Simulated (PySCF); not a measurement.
# What PBE and B3LYP cost for C5H7BF2O2

C5H7BF2O2 (SMILES CC1=CC(C)=[O+][B-](F)(F)O1) has 17 atoms, and is taken here as neutral and with spin multiplicity 1. An NMR calculation at the B3LYP/pcSseg-1 level (205 basis functions) needed 59 s in PySCF, on 1 thread of an Intel Xeon at 2.3 GHz.

Neighbour distances include: C–O 1.28 Å, B–F 1.36 Å, B–O 1.51 Å, C–C 1.39 to 1.49 Å. NMR calculations, run with PySCF 2.14.0 (with in-house routines). Settings: pcSseg-1 (205 functions); density fitting. Each run used 1 thread of an Intel Xeon at 2.3 GHz.
- PBE: 2.3 min; mean C shielding 75.3 ppm, mean H shielding 28.91 ppm, HOMO–LUMO gap 3.58 eV
- B3LYP: 59 s; mean C shielding 71.3 ppm, mean H shielding 29.07 ppm, HOMO–LUMO gap 5.21 eV
- PBE0 (also fields on a grid): 89 s; mean C shielding 76.9 ppm, mean H shielding 28.92 ppm, HOMO–LUMO gap 5.63 eV

No ratio to PBE is drawn for B3LYP or PBE0, because of different settings or possibly different loads on the hosts. A busy host probably lengthened the runs of PBE, B3LYP and PBE0.

Times are wall-clock times, each measured once on a shared host, where other jobs can slow it. Results belong to these settings; their convergence is not shown here.
